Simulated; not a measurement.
# CH6BFGeO at 11 levels of theory: results, times and hardware

CH6BFGeO (SMILES O[CH2][GeH2][BH]F) has 11 atoms, and is taken here as neutral and with spin multiplicity 1. A run at the CCSD(T)/def2-TZVPP level (256 basis functions) took 4.4 min, on 4 threads of an Arm Neoverse V2. Every run below took under five minutes.

Neighbour distances include: Ge–C 1.98 Å, B–Ge 2.08 Å, C–O 1.42 Å, B–F 1.33 Å. Single points, computed with an electronic-structure code. Each run used 4 threads of an Arm Neoverse V2.

| Method | Basis | Energy (hartree) | Correlation energy (hartree) | HOMO–LUMO gap (eV) | Dipole (D) | Wall time | Notes |
| --- | --- | --- | --- | --- | --- | --- | --- |
| LDA | def2-TZVPP (256 functions) | −2313.74139 | – | 3.03 | – | 1.1 s |  |
| revPBE-D4 | def2-TZVPP (256 functions) | −2318.53468 | – | 3.21 | – | 1.9 s |  |
| B97M-V | def2-TZVPP (256 functions) | −2318.31719 | – | 3.77 | – | 9.0 s |  |
| r²SCAN-D4 | def2-TZVPP (256 functions) | −2318.62511 | – | 3.74 | 1.36 | 4.8 s | also forces |
| BHLYP-D4 | def2-TZVPP (256 functions) | −2318.63144 | – | 7.89 | – | 3.4 s |  |
| HSE06-D4 | def2-TZVPP (256 functions) | −2318.22394 | – | 4.76 | – | 3.9 s |  |
| PBE0-D4 | def2-TZVPP (256 functions) | −2318.23577 | – | 5.54 | – | 3.5 s |  |
| PBE-QIDH | def2-TZVPP (256 functions) | −2317.87166 | – | – | – | 6.5 s | 13 frozen orbitals |
| MP2 | def2-QZVPP (497 functions) | −2317.23419 | −1.34718 | – | – | 25 s | 13 frozen orbitals |
| RPA@PBE | def2-TZVPP (256 functions) | −2317.38897 | −1.62881 | – | – | 6.0 s | 13 frozen orbitals |
| CCSD(T) | def2-TZVPP (256 functions) | −2316.92511 | −1.09084 | – | – | 4.4 min | 13 frozen orbitals |

With matching settings and hardware, PBE-QIDH/def2-TZVPP took about 5.7 times as long as LDA/def2-TZVPP, RPA@PBE/def2-TZVPP about 5.2 times and CCSD(T)/def2-TZVPP about 230 times. No ratio to LDA/def2-TZVPP is drawn for r²SCAN-D4/def2-TZVPP or MP2/def2-QZVPP, since the runs differ in settings.

The CCSD(T)/def2-TZVPP run was launched with `dft run in.yaml --threads 4 --pin off --events-out ev --progress --plain --max-ram 10444MiB`.

Each time is the wall time of a single run on a shared host, where other jobs can slow it. The program was a development build of December 2026, and later builds may differ in speed. Unless noted, its times include a search for a lower state from other starts. The results hold for the settings shown, and need not be converged.
